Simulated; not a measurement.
# How long does r²SCAN take for Si3H2ClF?

Si3H2ClF (SMILES F[SiH+][SiH]=[Si]Cl) has 7 atoms, and is taken here with a charge of +1 and with spin multiplicity 2. A run at the r²SCAN-D4/def2-SVP level (96 basis functions) finished in 4.2 s, on 2 threads of an Intel Xeon Platinum 8259CL (Cascade Lake).

Neighbour distances: Si–Cl 2.00 Å, Si–Si 2.27 to 2.34 Å, Si–F 1.61 Å, Si–H 1.47 to 1.50 Å. Single points, computed with an electronic-structure code. Settings: unrestricted. Each one ran with 2 threads of an Intel Xeon Platinum 8259CL (Cascade Lake).
- r²SCAN-D4 (def2-SVP, 96 functions; no search from other starts): 4.2 s; energy −1428.76706 hartree
- HF (STO-3G, 43 functions): 1.7 s; energy −1410.36269 hartree

No ratio is drawn from the two times, since the runs differ in settings. ⟨S²⟩ of the unrestricted determinant reaches 0.94, against 0.75 for a pure spin state.

The r²SCAN-D4/def2-SVP run was launched with `dft run input.yaml --threads 2 --pin off --max-ram 4350MiB --events-out events.jsonl --progress --plain --runs-dir runs`.

Times are wall-clock times, each measured once on a shared host, where other jobs can slow it. The times of the program are those of a development build of December 2026. Unless noted, its times include a search for a lower state from other starts. The results hold for the settings shown, and need not be converged.
